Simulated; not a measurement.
# Li2I2 at 3 levels of theory: results, times and hardware

Li2I2 has 4 atoms, and is taken here as neutral and with spin multiplicity 3, which need not be its ground state. A run at the PBE0-D4/def2-TZVPD level (152 basis functions) needed 12 s, on 4 threads of an Arm Neoverse V1. Every run below took under a minute.

Neighbour distances: Li–I 2.52 to 2.66 Å. Single points, run with an electronic-structure code. Settings: def2-TZVPD (152 functions); unrestricted; no search from other starts; core potential. Hardware for each run: 4 threads of an Arm Neoverse V1.
- PBE-D4 (started from an earlier run): 6.0 s; energy −610.43508 hartree
- r²SCAN-D4 (started from an earlier run): 14 s; energy −610.72405 hartree
- PBE0-D4: 12 s; energy −610.48695 hartree

No ratio to PBE-D4 is drawn for r²SCAN-D4 or PBE0-D4, because of different settings or a start from an earlier run.

The PBE0-D4 run was launched with `dft run in.yaml --threads 4 --pin off --events-out ev --progress --plain --max-ram 3916MiB`.

Each time is the wall time of a single run on a shared host, where other jobs can slow it. The times of the program are those of a development build of December 2026. The results hold for the settings shown, and need not be converged.
